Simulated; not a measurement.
The cost of calculations on C2H24Si9

C2H24Si9 (SMILES C[SiH2][SiH2][SiH2][SiH2][SiH2][SiH2][SiH2][SiH2][SiH2]C) has 35 atoms, and is taken here as neutral and with spin multiplicity 3, which need not be its ground state. A run at the PBE0-D4/def2-SVP level (310 basis functions) took 2.0 min, on 4 threads of an Intel Xeon at 2.5 GHz. Every run below took under five minutes.

Neighbour distances: Si–Si 2.35 Å, Si–C 1.89 Å, Si–H 1.50 Å, C–H 1.10 Å. Single points, run with an electronic-structure code. Settings: def2-SVP (310 functions); unrestricted; no search from other starts. Each one ran with 4 threads of an Intel Xeon at 2.5 GHz.

Method   Energy (hartree)  Wall time  Notes
PBE-D4   −2693.57162       42 s       started from an earlier run
PBE0-D4  −2693.86149       2.0 min

No cost ratio is given, since the runs differ in settings.

The PBE0-D4 run was launched with:
    dft run in.yaml --threads 4 --pin off --events-out ev --progress --plain --max-ram 6963MiB

Each time is the wall time of a single run on a shared host, where other jobs can slow it. The times of the program are those of a development build of December 2026. The results hold for the settings shown, and need not be converged.
